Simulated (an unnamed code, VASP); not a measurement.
# CaTiBr6 at 2 levels of theory: results, times and hardware

The system is a crystal of composition CaTiBr6. A relaxation of cell and atoms at the r²SCAN+rVV10 level (8 atoms, 4×4×4 k mesh) needed 76 s in the unnamed code, on 4 threads of an AMD EPYC 7R43 (Zen 3).

Starting cell: 8 atoms, space group Fm-3m, edges of 7.533 Å, angles of 120°, 120° and 90°, 37.78 Å³ per atom. Relaxation of cell and atoms, run with the unnamed code. Settings: plane waves to 500 eV with PAW; a 4×4×4 k mesh; no spin polarisation. r²SCAN+rVV10 took 76 s on 4 threads of an AMD EPYC 7R43 (Zen 3). Result: relaxed volume 38.26 Å³/atom, gap 1.43 eV.

The cell is the same as at the start above. Single point with forces, stress and fields on a grid, computed with VASP 6.6.1. Settings: plane waves to 500 eV with PAW (Br, Ca_sv, Ti_sv); a 4×4×4 k mesh; no spin polarisation; PBEsol, with 1 MPI rank on an Intel Xeon. Result: gap 1.19 eV, pressure 0.1 GPa.

The r²SCAN+rVV10 run was launched with `dft run input.yaml --threads 4 --pin off --max-ram 4608MiB --backend cpu --events-out ev --progress --plain --runs-dir out`.

Times are wall-clock times, each measured once on a host shared with other jobs, which makes it rough. The times of the unnamed code are those of a development build of December 2026. Gaps are read on the k mesh, which can miss the band edges. Results belong to these settings; their convergence is not shown here.
